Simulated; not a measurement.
# SnH5O at 6 levels of theory: results, times and hardware

SnH5O has 7 atoms, and is taken here with a charge of +1 and with spin multiplicity 1. A run at the CCSD(T)/def2-TZVPP level (151 basis functions) needed 8.5 s, on 2 threads of an Intel Xeon 6975P-C (Granite Rapids). Every run below took under ten seconds.

Neighbour distances: Sn–O 2.20 Å, Sn–H 1.68 to 1.69 Å, O–H 0.97 Å. Single points, computed with an electronic-structure code. Settings: def2-TZVPP (151 functions); core potential. Each one ran with 2 threads of an Intel Xeon 6975P-C (Granite Rapids).
- PBE-D4: 0.75 s; energy −292.19390 hartree
- r²SCAN-D4: 1.2 s; energy −292.32683 hartree
- B3LYP-D4: 0.95 s; energy −292.37082 hartree
- PBE0-D4: 0.95 s; energy −292.20949 hartree, HOMO–LUMO gap 7.97 eV
- ωB97M-V: 2.7 s; energy −292.19935 hartree
- CCSD(T) (5 frozen orbitals): 8.5 s; energy −291.51721 hartree, correlation energy −0.60699 hartree

At the same numerical settings on the same kind of machine, ωB97M-V took about 2.2 times as long as r²SCAN-D4, and CCSD(T) about 6.8 times. No ratio to r²SCAN-D4 is drawn for B3LYP-D4 or PBE0-D4, because of a very short run.

The CCSD(T) run was launched with `dft run in.yaml --threads 2 --pin off --events-out ev --progress --plain --max-ram 4352MiB`.

Times are wall-clock times, each measured once on a host shared with other jobs, which makes it rough. The program was a development build of December 2026, and later builds may differ in speed. Unless noted, its times include a search for a lower state from other starts. Results belong to these settings; their convergence is not shown here.
